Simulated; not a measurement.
Timings for AlB3: PBE, PBE0 and more

AlB3 has 4 atoms, and is taken here as neutral and with spin multiplicity 3, which need not be its ground state. A run at the PBE0-D4/def2-TZVP level (130 basis functions) finished in 3.2 s, on 4 threads of an Arm Neoverse V1.

Neighbour distances: Al–B 2.14 Å, B–B 1.52 to 1.57 Å. Single points, run with an electronic-structure code. Settings: def2-TZVP (130 functions); unrestricted; no search from other starts. Each run used 4 threads of an Arm Neoverse V1.

Method     Energy (hartree)  Wall time  Notes
PBE-D4     −316.49983        1.6 s      started from an earlier run
r²SCAN-D4  −316.66914        3.5 s      started from an earlier run
PBE0-D4    −316.52204        3.2 s

No ratio to PBE-D4 is drawn for r²SCAN-D4 or PBE0-D4, because of different settings or a start from an earlier run.

The PBE0-D4 run was launched with:
    dft run in.yaml --threads 4 --pin off --events-out ev --progress --plain --max-ram 3916MiB

Each time is the wall time of a single run on a host shared with other jobs, which makes it rough. The program was a development build of December 2026, and later builds may differ in speed. Results belong to these settings; their convergence is not shown here.
